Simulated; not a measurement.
# C5H8O3: results and run times by method

C5H8O3 (SMILES COC1(C=O)CCO1) has 16 atoms, and is taken here as neutral and with spin multiplicity 1. A run at the CCSD(T)/def2-SVP level (152 basis functions) took 3.2 min, on 2 threads of an AMD EPYC (Zen 3).

Neighbour distances: C–O 1.20 to 1.45 Å, C–C 1.53 to 1.54 Å, C–H 1.10 to 1.12 Å. Single points, run with an electronic-structure code. Each one ran with 2 threads of an AMD EPYC (Zen 3).
- MP2 (def2-TZVPP, 360 functions; 8 frozen orbitals): 49 s; energy −420.21315 hartree, correlation energy −1.52152 hartree
- CCSD(T) (def2-SVP, 152 functions; 8 frozen orbitals): 3.2 min; energy −419.52446 hartree, correlation energy −1.32114 hartree

No cost ratio is given, since the runs differ in settings.

Another geometry was used too. Neighbour distances: C–O 1.20 to 1.43 Å, C–C 1.52 to 1.55 Å, C–H 1.09 to 1.11 Å. Single point, computed with an electronic-structure code. Settings: def2-SVP (152 functions); no search from other starts. r²SCAN-D4 took 9.6 s on 2 threads of an AMD EPYC (Zen 3). Result: energy −420.40795 hartree, HOMO–LUMO gap 3.86 eV.

The CCSD(T)/def2-SVP run was launched with `dft run input.yaml --threads 2 --pin off --max-ram 5220MiB --events-out events.jsonl --progress --plain --runs-dir runs`.

Each time is the wall time of a single run on a host shared with other jobs, which makes it rough. The times of the program are those of a development build of December 2026. Unless noted, its times include a search for a lower state from other starts. The results hold for the settings shown, and need not be converged.
